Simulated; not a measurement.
# The cost of calculations on C6H4BFO2

C6H4BFO2 (SMILES BC1=CC(=O)C=C(F)C1=O) has 14 atoms, and is taken here as neutral and with spin multiplicity 1. A run at the CCSD(T)/def2-SVP level (160 basis functions) needed 68 s, on 2 threads of an Intel Xeon Gold 6455B (Sapphire Rapids). Every run below took under five minutes.

Neighbour distances include: C–F 1.33 Å, C–O 1.22 to 1.23 Å, C–C 1.36 to 1.51 Å, B–C 1.56 Å. Single points, run with an electronic-structure code. Each one ran with 2 threads of an Intel Xeon Gold 6455B (Sapphire Rapids).

| Method | Basis | Energy (hartree) | Correlation energy (hartree) | Wall time | Notes |
| --- | --- | --- | --- | --- | --- |
| MP2 | def2-TZVPP (366 functions) | −505.22807 | −1.70697 | 22 s | 10 frozen orbitals |
| CCSD(T) | def2-SVP (160 functions) | −504.40637 | −1.47509 | 68 s | 10 frozen orbitals |

No ratio is drawn from the two times, since the runs differ in settings.

Another geometry was used too. Neighbour distances include: C–F 1.33 Å, C–O 1.21 Å, C–C 1.34 to 1.49 Å, B–C 1.56 Å. Single point, run with an electronic-structure code. Settings: def2-SVP (160 functions); no search from other starts. r²SCAN-D4 took 2.2 s on 2 threads of an Intel Xeon Gold 6455B (Sapphire Rapids). Result: energy −505.47484 hartree, HOMO–LUMO gap 1.97 eV.

The CCSD(T)/def2-SVP run was launched with `dft run input.yaml --threads 2 --pin off --max-ram 5220MiB --events-out events.jsonl --progress --plain --runs-dir runs`.

Each time is the wall time of a single run on a host shared with other jobs, which makes it rough. The times of the program are those of a development build of December 2026. Unless noted, its times include a search for a lower state from other starts. The results hold for the settings shown, and need not be converged.
